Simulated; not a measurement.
# CH4F2SiSn: results and run times by method

CH4F2SiSn has 9 atoms, and is taken here as neutral and with spin multiplicity 1. A run at the r²SCAN-D4/def2-SVP level (106 basis functions) took 1.0 s, on 2 threads of an Intel Xeon 6975P-C (Granite Rapids).

Neighbour distances: Sn–F 2.11 Å, Si–C 1.77 Å, Si–H 1.46 Å, C–H 1.09 Å. No bond of normal length joins CH4Si and SnF2, which come within 2.81 Å. Single points, computed with an electronic-structure code. Hardware for each run: 2 threads of an Intel Xeon 6975P-C (Granite Rapids).
- r²SCAN-D4 (def2-SVP, 106 functions; no search from other starts; core potential): 1.0 s; energy −743.65460 hartree, HOMO–LUMO gap 2.58 eV
- HF (STO-3G, 55 functions): 0.40 s; energy −6484.52731 hartree

No ratio is drawn from the two times, since the runs differ in settings.

The r²SCAN-D4/def2-SVP run was launched with `dft run input.yaml --threads 2 --pin off --max-ram 4350MiB --events-out events.jsonl --progress --plain --runs-dir runs`.

Times are wall-clock times, each measured once on a shared host, where other jobs can slow it. The times of the program are those of a development build of December 2026. Unless noted, its times include a search for a lower state from other starts. The results hold for the settings shown, and need not be converged.
